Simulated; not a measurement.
# The cost of calculations on CH4BeGeSi

CH4BeGeSi has 8 atoms, and is taken here as neutral and with spin multiplicity 1. A run at the r²SCAN-D4/def2-SVP level (93 basis functions) needed 1.7 s, on 2 threads of an Arm Neoverse V2. Every run below took under ten seconds.

Neighbour distances include: Ge–C 1.81 Å, Be–Ge 2.64 Å, Si–C 1.93 Å, Be–Si 2.12 Å. Single points, run with an electronic-structure code. Hardware for each run: 2 threads of an Arm Neoverse V2.
- r²SCAN-D4 (def2-SVP, 93 functions; no search from other starts): 1.7 s; energy −2421.19655 hartree
- HF (STO-3G, 41 functions): 0.18 s; energy −2391.42951 hartree

No cost ratio is given, since the runs differ in settings.

The r²SCAN-D4/def2-SVP run was launched with `dft run input.yaml --threads 2 --pin off --max-ram 4350MiB --events-out events.jsonl --progress --plain --runs-dir runs`.

Times are wall-clock times, each measured once on a host shared with other jobs, which makes it rough. The program was a development build of December 2026, and later builds may differ in speed. Unless noted, its times include a search for a lower state from other starts. Results belong to these settings; their convergence is not shown here.
